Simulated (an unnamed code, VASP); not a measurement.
# The cost of calculations on LiCu2Cl3

The system is a crystal of composition LiCu2Cl3. A relaxation of cell and atoms at the r²SCAN+rVV10 level (6 atoms, 12×12×4 k mesh) needed 2.7 min in the unnamed code, on 2 threads of an Intel Xeon Platinum 8259CL (Cascade Lake).

Starting cell: 6 atoms, space group P3m1, edges of 3.778, 3.778 and 9.180 Å, angles of 90°, 90° and 120°, 18.91 Å³ per atom. Relaxation of cell and atoms, run with the unnamed code. Settings: plane waves to 500 eV with PAW; a 12×12×4 k mesh; no spin polarisation. r²SCAN+rVV10 took 2.7 min on 2 threads of an Intel Xeon Platinum 8259CL (Cascade Lake). Result: relaxed volume 19.13 Å³/atom, gap 1.49 eV.

The cell is the same as at the start above. Single point with forces and stress, run with VASP 6.6.1. Settings: plane waves to 750 eV with PAW (Cl, Cu, Li_sv); a 6×6×2 k mesh; no spin polarisation; PBEsol. Result: gap 1.09 eV, pressure 0.2 GPa, largest force 0.016 eV/Å.

The r²SCAN+rVV10 run was launched with `dft run input.yaml --threads 2 --pin off --max-ram 2211MiB --backend cpu --events-out ev --progress --plain --runs-dir out`.

Times are wall-clock times, each measured once on a host shared with other jobs, which makes it rough. The unnamed code was a development build of December 2026, and later builds may differ in speed. Gaps are read on the k mesh, which can miss the band edges. The results hold for the settings shown, and need not be converged.
